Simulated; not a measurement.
# Timings for In3BAs4: PBE, HSE06 and more

The system is a crystal of composition In3BAs4. A run at the HSE06 level (8 atoms, 4×4×4 k mesh) finished in 12 min, on 4 threads of an Intel Xeon at 2.5 GHz (Skylake/Cascade Lake).

Cell: 8 atoms, space group R3m, edges of 13.788 Å, angles of 17.2°, 24.90 Å³ per atom. Single points with forces, stress and bands on a path, computed with an electronic-structure code. Settings: no spin polarisation. Hardware for each run: 4 threads of an Intel Xeon at 2.5 GHz (Skylake/Cascade Lake).

| Method | Basis | k mesh | Gap (eV) | Pressure (GPa) | Largest force (eV/Å) | Wall time |
| --- | --- | --- | --- | --- | --- | --- |
| PBE | PAW, 420 eV | 8×8×8 | none | 1.9 | 0.153 | 48 s |
| r²SCAN | PAW, 500 eV | 8×8×8 | none | 0.0 | 0.075 | 73 s |
| HSE06 | PAW, 420 eV | 4×4×4 | none | 0.0 | 0.260 | 12 min |

No ratio to PBE is drawn for r²SCAN or HSE06, since the runs differ in settings.

Starting cell: 8 atoms, space group R3m, edges of 13.931 Å, angles of 17.2°, 25.68 Å³ per atom. Relaxation of cell and atoms, computed with an electronic-structure code. Settings: plane waves to 500 eV with PAW; a 6×6×6 k mesh; no spin polarisation. r²SCAN took 3.8 min on 4 threads of an Intel Xeon at 2.5 GHz (Skylake/Cascade Lake). Result: relaxed volume 24.90 Å³/atom, no gap.

The HSE06 run was launched with `dft run input.yaml --threads 4 --pin off --max-ram 6451MiB --backend cpu --events-out ev --progress --plain --runs-dir out`.

Each time is the wall time of a single run on a shared host, where other jobs can slow it. The program was a development build of December 2026, and later builds may differ in speed. Results belong to these settings; their convergence is not shown here.
